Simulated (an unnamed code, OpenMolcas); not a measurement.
# LiH: results and run times by method

LiH has 2 atoms, and is taken here with a charge of +1 and with spin multiplicity 2. A run at the CCSD(T)/def2-QZVPP level (65 basis functions) needed 0.71 s in the unnamed code, on 2 threads of an AMD EPYC 7R13 (Zen 3).

Neighbour distances: Li–H 1.60 Å. Single points, computed with the unnamed code. Settings: unrestricted. Each run used 2 threads of an AMD EPYC 7R13 (Zen 3).

| Method | Basis | Energy (hartree) | Correlation energy (hartree) | Wall time | Notes |
| --- | --- | --- | --- | --- | --- |
| PBE-D4 | def2-TZVPP (33 functions) | −7.75060 | – | 0.35 s |  |
| r²SCAN-D4 | def2-TZVPP (33 functions) | −7.77494 | – | 0.56 s |  |
| B3LYP-D4 | def2-TZVPP (33 functions) | −7.78342 | – | 0.40 s |  |
| PBE0-D4 | def2-TZVPP (33 functions) | −7.75775 | – | 0.31 s |  |
| ωB97M-V | def2-TZVPP (33 functions) | −7.76059 | – | 0.86 s |  |
| B2PLYP | def2-TZVPP (33 functions) | −7.77079 | – | 0.36 s | no frozen orbitals |
| CCSD(T) | def2-TZVPP (33 functions) | −7.76400 | −0.03477 | 0.26 s | no frozen orbitals |
| CCSD(T) | def2-QZVPP (65 functions) | −7.76501 | −0.03496 | 0.71 s | no frozen orbitals |

No ratio to PBE-D4/def2-TZVPP is drawn for the higher levels, because of different settings or searches for a lower state.

Neighbour distances: Li–H 1.60 Å. Single points, run with OpenMolcas 26.06. Settings: 6-31G** (19 functions). Hardware for each run: 1 thread of an Arm Neoverse V1.

| Method | Energy (hartree) | Notes |
| --- | --- | --- |
| PBE | −7.74373 | unrestricted |
| r²SCAN | −7.76843 | unrestricted |
| HF | −7.72254 | unrestricted |
| B3LYP | −7.77665 | unrestricted |
| CCSD(T) | −7.72281 | restricted open-shell |

The CCSD(T)/def2-QZVPP run was launched with `dft run in.yaml --threads 2 --pin off --events-out ev --progress --plain --max-ram 20480MiB --backend cpu`.

Times are wall-clock times, each measured once on a shared host, where other jobs can slow it. The unnamed code was a development build of December 2026, and later builds may differ in speed. Unless noted, its times include a search for a lower state from other starts. Results belong to these settings; their convergence is not shown here.
